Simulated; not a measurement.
# BN2H6Br: results and run times by method

BN2H6Br has 10 atoms, and is taken here as neutral and with spin multiplicity 1. A geometry optimisation at the CAM-B3LYP/def2-SVP level (104 basis functions) took 17 s, on 4 threads of an Arm Neoverse V2. Every run below took under a minute.

Neighbour distances at the start: B–N 1.40 to 1.49 Å, Br–H 1.50 Å, N–H 1.01 Å, B–H 1.20 Å. No bond of normal length joins BN2H5 and HBr, which come within 2.25 Å. Geometry optimisation, run with an electronic-structure code. Settings: def2-SVP (104 functions). CAM-B3LYP took 17 s on 4 threads of an Arm Neoverse V2. Result: energy −2711.85050 hartree, dipole 3.59 D.

Neighbour distances at the start: B–N 1.42 Å, Br–H 1.51 Å, N–H 1.02 Å, B–H 1.21 Å. No bond of normal length joins BN2H5 and HBr, which come within 1.85 Å. Geometry optimisation, computed with an electronic-structure code. Settings: def2-SVP (104 functions). revPBE-D4 took 18 s on 2 threads of an Arm Neoverse V1. Result: energy −2711.54080 hartree, dipole 2.90 D.

The CAM-B3LYP run was launched with `dft run input.yaml --threads 4 --pin off --max-ram 5120MiB --backend cpu --events-out ev --progress --plain --runs-dir out`.

Each time is the wall time of a single run on a host shared with other jobs, which makes it rough. The times of the program are those of a development build of December 2026. Unless noted, its times include a search for a lower state from other starts. Results belong to these settings; their convergence is not shown here.
